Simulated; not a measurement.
# What PBE and HSE06 cost for LiIn15P15

The system is a supercell of composition LiIn15P15 with a charge of −1 per cell. A run at the HSE06 level (31 atoms, 1×1×1 shifted k mesh) finished in 32 s, on one NVIDIA H100 GPU and 2 threads of an AMD EPYC 7R13 (Zen 3), building on an earlier run. Every run below took under a minute.

Cell: 31 atoms, edges of 10.233 Å, angles of 109.5°, 26.61 Å³ per atom. Single points with forces, run with an electronic-structure code. Settings: a 1×1×1 shifted k mesh; no spin polarisation. Each run used one NVIDIA H100 GPU and 2 threads of an AMD EPYC 7R13 (Zen 3).
- LDA (plane waves to 420 eV with PAW (an earlier set)): 5.8 s; gap 1.35 eV, largest force 0.236 eV/Å
- PBE (plane waves to 550 eV with PAW (an earlier set)): 5.2 s; gap 1.44 eV, largest force 0.018 eV/Å
- r²SCAN (plane waves to 500 eV with PAW (an earlier set)): 7.0 s; gap 1.65 eV, largest force 0.186 eV/Å
- HSE06 (plane waves to 420 eV with PAW (an earlier set); started from an earlier run; also populations and analysis of states): 32 s; largest force 0.203 eV/Å

No ratio to PBE is drawn for r²SCAN or HSE06, since the runs differ in settings. At one k point in this cell, the results of HSE06 may be off.

Times are wall-clock times, each measured once on a host shared with other jobs, which makes it rough. Other jobs may have used the GPU too. The program was a development build of December 2026, and later builds may differ in speed. Gaps lie between the cell's highest filled and lowest empty level on the k mesh. The 1×1×1 mesh is coarse, and a denser one would cost more. The results hold for the settings shown, and need not be converged.
